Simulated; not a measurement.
# The cost of calculations on BHBrF3

BHBrF3 has 6 atoms, and is taken here as neutral and with spin multiplicity 1. A run at the CCSD(T)/def2-TZVPP level (186 basis functions) took 23 s, on 4 threads of an Arm Neoverse V2.

Neighbour distances: B–Br 2.21 Å, B–F 1.32 to 1.53 Å, Br–H 1.72 Å. The geometry comes from a search for a transition state. Single points, run with an electronic-structure code. Hardware for each run: 4 threads of an Arm Neoverse V2.

| Method | Basis | Energy (hartree) | Correlation energy (hartree) | HOMO–LUMO gap (eV) | Wall time | Notes |
| --- | --- | --- | --- | --- | --- | --- |
| LDA | def2-TZVPP (186 functions) | −2893.70386 | – | – | 0.70 s |  |
| PBE-D4 | def2-TZVPP (186 functions) | −2898.72116 | – | – | 1.1 s |  |
| B97M-V | def2-TZVPP (186 functions) | −2898.85947 | – | – | 3.8 s |  |
| r²SCAN-D4 | def2-TZVPP (186 functions) | −2899.27596 | – | – | 2.2 s |  |
| HF | STO-3G (39 functions) | −2863.84785 | – | – | 0.10 s |  |
| B3LYP-D4 | def2-TZVPP (186 functions) | −2899.45920 | – | – | 1.7 s |  |
| PBE0-D4 | def2-TZVPP (186 functions) | −2898.80946 | – | 8.98 | 1.6 s |  |
| ωB97M-V | def2-TZVPP (186 functions) | −2899.19898 | – | – | 4.6 s |  |
| PBE-QIDH | def2-TZVPP (186 functions) | −2898.46092 | – | – | 2.9 s | 13 frozen orbitals |
| MP2 | def2-QZVPP (347 functions) | −2897.88374 | −1.55358 | – | 9.0 s | 13 frozen orbitals |
| RPA@PBE | def2-TZVPP (186 functions) | −2897.91166 | −1.71241 | – | 2.5 s | 13 frozen orbitals |
| CCSD(T) | def2-TZVPP (186 functions) | −2897.46197 | −1.19535 | – | 23 s | 13 frozen orbitals |

At the same numerical settings on the same kind of machine, PBE-QIDH/def2-TZVPP took about 2.6 times as long as PBE-D4/def2-TZVPP, RPA@PBE/def2-TZVPP about 2.3 times and CCSD(T)/def2-TZVPP about 20 times. No ratio to PBE-D4/def2-TZVPP is drawn for MP2/def2-QZVPP, since the runs differ in settings.

The CCSD(T)/def2-TZVPP run was launched with `dft run in.yaml --threads 4 --pin off --events-out ev --progress --plain --max-ram 9574MiB`.

Times are wall-clock times, each measured once on a host shared with other jobs, which makes it rough. The times of the program are those of a development build of December 2026. Unless noted, its times include a search for a lower state from other starts. Results belong to these settings; their convergence is not shown here.
